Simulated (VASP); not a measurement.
# How long does PBE0 take for Na2Cl?

The system is a crystal of composition Na2Cl. A run at the PBE0 level (3 atoms, 4×4×4 k mesh) finished in 41 min in VASP, with 1 MPI rank on an AMD EPYC 7R13 (Zen 3).

Cell: 3 atoms, space group R-3m, edges of 7.102 Å, angles of 32.2°, 30.07 Å³ per atom. Single points with forces and stress, run with VASP 6.6.1. Settings: no spin polarisation.
- LDA (plane waves to 520 eV with PAW (Cl, Na_pv); 8×8×8 mesh): 4.8 min with 1 MPI rank on an Intel Xeon Platinum 8259CL (Cascade Lake); no gap, pressure −1.7 GPa, largest force 0.102 eV/Å
- r²SCAN (plane waves to 520 eV with PAW (Cl, Na_pv); 7×7×7 mesh): 19 min with 1 MPI rank on an AMD EPYC 7R43 (Zen 3); no gap, pressure −0.6 GPa, largest force 0.065 eV/Å
- PBE0 (plane waves to 400 eV with PAW (Cl, Na_pv); 4×4×4 mesh): 41 min with 1 MPI rank on an AMD EPYC 7R13 (Zen 3); no gap, pressure −0.4 GPa, largest force 0.006 eV/Å

No ratio to LDA is drawn for r²SCAN or PBE0, since the runs differ in hardware and settings. The times of r²SCAN and PBE0 include a first step with PBE, which took 2.3 min and 59 s. A busy host probably lengthened the run of r²SCAN.

Each step of the PBE0 run was launched with `mpirun -np 1 vasp_std > vasp.out`.

Times are wall-clock times, each measured once on a shared host, where other jobs can slow it. The 4×4×4 mesh is coarse, and a denser one would cost more. Results belong to these settings; their convergence is not shown here.
